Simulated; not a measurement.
C5H4BNS: results and run times by method

C5H4BNS (SMILES N#CC1=CBC(S)=C1) has 12 atoms, and is taken here as neutral and with spin multiplicity 1. A run at the r²SCAN-D4/def2-SVP level (136 basis functions) needed 6.6 s, on 2 threads of an AMD EPYC (Zen 3). Every run below took under ten seconds.

Neighbour distances include: C–S 1.75 Å, C–N 1.15 Å, C–C 1.34 to 1.48 Å, B–C 1.55 to 1.59 Å. Single points, run with an electronic-structure code. Hardware for each run: 2 threads of an AMD EPYC (Zen 3).

Method     Basis                     Energy (hartree)  HOMO–LUMO gap (eV)  Wall time  Notes
r²SCAN-D4  def2-SVP (136 functions)  −670.13838        1.10                6.6 s      no search from other starts
HF         STO-3G (48 functions)     −660.55072        –                   0.96 s

No ratio is drawn from the two times, since the runs differ in settings.

The r²SCAN-D4/def2-SVP run was launched with:
    dft run input.yaml --threads 2 --pin off --max-ram 5220MiB --events-out events.jsonl --progress --plain --runs-dir runs

Times are wall-clock times, each measured once on a shared host, where other jobs can slow it. The times of the program are those of a development build of December 2026. Unless noted, its times include a search for a lower state from other starts. The results hold for the settings shown, and need not be converged.
